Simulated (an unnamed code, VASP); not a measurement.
# What r²SCAN cost for Cs3AsI6

The system is a crystal of composition Cs3AsI6. A relaxation of cell and atoms at the r²SCAN+rVV10 level (10 atoms, 4×4×4 k mesh) finished in 2.5 min in the unnamed code, on 4 threads of an Arm Neoverse V2.

Starting cell: 10 atoms, space group R-3, edges of 8.529 Å, angles of 65.6°, 49.25 Å³ per atom. Relaxation of cell and atoms, run with the unnamed code. Further output: fields on a grid. Settings: plane waves to 500 eV with PAW; a 4×4×4 k mesh; no spin polarisation. r²SCAN+rVV10 took 2.5 min on 4 threads of an Arm Neoverse V2. Result: relaxed volume 48.87 Å³/atom, gap 2.76 eV.

The cell is the same as at the start above. Single point with forces, stress and fields on a grid, run with VASP 6.6.1. Settings: plane waves to 500 eV with PAW (As, Cs_sv, I); a 4×4×4 k mesh; no spin polarisation; PBEsol. Result: gap 2.56 eV, pressure 0.0 GPa, largest force 0.009 eV/Å.

The r²SCAN+rVV10 run was launched with `dft run input.yaml --threads 4 --pin off --max-ram 4608MiB --backend cpu --events-out ev --progress --plain --runs-dir out`.

Each time is the wall time of a single run on a host shared with other jobs, which makes it rough. The times of the unnamed code are those of a development build of December 2026. Gaps are read on the k mesh, which can miss the band edges. The results hold for the settings shown, and need not be converged.
